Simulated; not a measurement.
Timings for PtAu3: PBE, CCSD(T) and more

PtAu3 has 4 atoms, and is taken here with a charge of −1 and with spin multiplicity 1. A run at the CCSD(T)/def2-SVPD level (140 basis functions) finished in 3.9 min, on 2 threads of an AMD EPYC 7R43 (Zen 3), building on an earlier run. Every run below took under five minutes.

Neighbour distances: Au–Au 2.79 Å, Pt–Au 2.56 to 2.62 Å. Single points, run with an electronic-structure code. Settings: no search from other starts; core potential; started from an earlier run. Each one ran with 2 threads of an AMD EPYC 7R43 (Zen 3).

Method      Basis                       Energy (hartree)  Correlation energy (hartree)  HOMO–LUMO gap (eV)  Wall time  Notes
BLYP-D4     def2-TZVPD (172 functions)  −526.68637        –                             0.31                4.9 s
PBE-D4      def2-TZVPD (172 functions)  −526.90506        –                             0.33                3.8 s
B97M-V      def2-TZVPD (172 functions)  −526.65155        –                             0.59                16 s
r²SCAN-D4   def2-TZVPD (172 functions)  −526.94173        –                             0.58                10 s       also forces
HF          def2-TZVPD (172 functions)  −522.85426        –                             5.58                4.0 s
B3LYP-D4    def2-TZVPD (172 functions)  −526.91320        –                             1.79                7.5 s
BHLYP-D4    def2-TZVPD (172 functions)  −526.12802        –                             3.63                8.0 s
r²SCANh-D4  def2-TZVPD (172 functions)  −526.83273        –                             1.30                9.5 s
MP2         def2-TZVPD (172 functions)  −524.71118        −1.85692                      –                   7.0 s      no frozen orbitals
RPA@PBE     def2-TZVPD (172 functions)  −525.06007        −2.30371                      –                   11 s       no frozen orbitals
CCSD(T)     def2-SVPD (140 functions)   −524.32434        −1.49521                      –                   3.9 min    no frozen orbitals

No ratio to PBE-D4/def2-TZVPD is drawn for the higher levels, because of different settings or a start from an earlier run.

The CCSD(T)/def2-SVPD run was launched with:
    dft run in.yaml --threads 2 --pin off --events-out ev --progress --plain --max-ram 4352MiB

Times are wall-clock times, each measured once on a host shared with other jobs, which makes it rough. The times of the program are those of a development build of December 2026. The results hold for the settings shown, and need not be converged.
